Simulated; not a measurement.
# How long does r²SCAN take for C6H5BS?

C6H5BS (SMILES C#CC1=CC=C(S)B1) has 13 atoms, and is taken here as neutral and with spin multiplicity 1. A run at the r²SCAN-D4/def2-SVP level (141 basis functions) finished in 7.5 s, on 2 threads of an AMD EPYC (Zen 3). Every run below took under ten seconds.

Neighbour distances include: C–S 1.75 Å, C–C 1.20 to 1.46 Å, B–C 1.57 to 1.58 Å, S–H 1.33 Å. Single points, computed with an electronic-structure code. Each one ran with 2 threads of an AMD EPYC (Zen 3).

| Method | Basis | Energy (hartree) | HOMO–LUMO gap (eV) | Wall time | Notes |
| --- | --- | --- | --- | --- | --- |
| r²SCAN-D4 | def2-SVP (141 functions) | −654.06431 | 0.97 | 7.5 s | no search from other starts |
| HF | STO-3G (49 functions) | −644.73066 | – | 1.1 s |  |

No cost ratio is given, since the runs differ in settings.

The r²SCAN-D4/def2-SVP run was launched with `dft run input.yaml --threads 2 --pin off --max-ram 5220MiB --events-out events.jsonl --progress --plain --runs-dir runs`.

Times are wall-clock times, each measured once on a host shared with other jobs, which makes it rough. The program was a development build of December 2026, and later builds may differ in speed. Unless noted, its times include a search for a lower state from other starts. The results hold for the settings shown, and need not be converged.
